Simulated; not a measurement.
# The cost of calculations on Ga2Te3

The system is a crystal of composition Ga2Te3. A relaxation of cell and atoms at the r²SCAN level (10 atoms, 6×6×4 k mesh) needed 4.4 min, on 4 threads of an Arm Neoverse V2.

Starting cell: 10 atoms, space group Cc, edges of 7.365, 7.365 and 7.257 Å, angles of 99.1°, 99.1° and 120.6°, 32.09 Å³ per atom. Relaxations of cell and atoms, computed with an electronic-structure code. Settings: a 6×6×4 k mesh; no spin polarisation.
- PBE (plane waves to 420 eV with PAW): 11 min on 1 thread of an Arm Neoverse V2; relaxed volume 32.90 Å³/atom, gap 0.74 eV
- r²SCAN (plane waves to 500 eV with PAW): 4.4 min on 4 threads of an Arm Neoverse V2; relaxed volume 32.08 Å³/atom, gap 1.10 eV

No ratio is drawn from the two times, since the runs differ in hardware and settings.

The r²SCAN run was launched with `dft run input.yaml --threads 4 --pin off --max-ram 8192MiB --backend cpu --events-out ev --progress --plain --runs-dir out`.

Times are wall-clock times, each measured once on a shared host, where other jobs can slow it. The program was a development build of December 2026, and later builds may differ in speed. Gaps are read on the k mesh, which can miss the band edges. The results hold for the settings shown, and need not be converged.
